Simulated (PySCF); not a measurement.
AlGeH5O at 9 levels of theory: results, times and hardware

AlGeH5O has 8 atoms, and is taken here as neutral and with spin multiplicity 1. A run at the CCSD(T)/def2-TZVPP level (191 basis functions) needed 6.1 min in PySCF, on 4 threads of an Arm Neoverse V2. Every run below took under ten minutes.

Neighbour distances: Ge–O 1.76 Å, Al–O 1.68 Å, Ge–H 1.54 Å, Al–H 1.58 Å. Single points, computed with PySCF 2.14.0. Settings: def2-TZVPP (191 functions); density fitting.

Method     Energy (hartree)  Correlation energy (hartree)  HOMO–LUMO gap (eV)  Dipole (D)  Wall time  Hardware                                        Notes
PBE-D4     −2397.20883       –                             5.01                0.75        11 s       2 threads, Intel Xeon 6975P-C (Granite Rapids)
SVWN5      −2392.97252       –                             4.85                0.81        6.9 s      2 threads, Intel Xeon 6975P-C (Granite Rapids)
r²SCAN-D4  −2397.67887       –                             5.71                0.79        16 s       2 threads, Intel Xeon 6975P-C (Granite Rapids)
B3LYP-D4   −2397.84015       –                             6.71                0.79        9.0 s      2 threads, Intel Xeon 6975P-C (Granite Rapids)
PBE0-D4    −2397.29164       –                             7.13                0.78        8.1 s      2 threads, Intel Xeon 6975P-C (Granite Rapids)
ωB97M-V    −2397.58448       –                             10.94               0.82        45 s       2 threads, Intel Xeon 6975P-C (Granite Rapids)
PBE-QIDH   −2396.81594       –                             –                   –           9.0 s      2 threads, Intel Xeon 6975P-C (Granite Rapids)  20 frozen orbitals
MP2        −2395.74583       −0.58172                      –                   –           2.1 s      4 threads, Arm Neoverse V2                      15 frozen orbitals
CCSD(T)    −2395.79278       −0.62868                      –                   –           6.1 min    4 threads, Arm Neoverse V2                      15 frozen orbitals

At the same numerical settings on the same kind of machine, r²SCAN-D4 took about 1.5 times as long as PBE-D4, ωB97M-V about 4.0 times and PBE-QIDH about 0.81 times. A ratio under one can come from fewer iterations or a quieter host. No ratio to PBE-D4 is drawn for MP2 or CCSD(T), since the runs differ in hardware. MP2 gives 93 % of the correlation energy of CCSD(T).

The CCSD(T) run was launched with:
    python input.py

Each time is the wall time of a single run on a shared host, where other jobs can slow it. The results hold for the settings shown, and need not be converged.
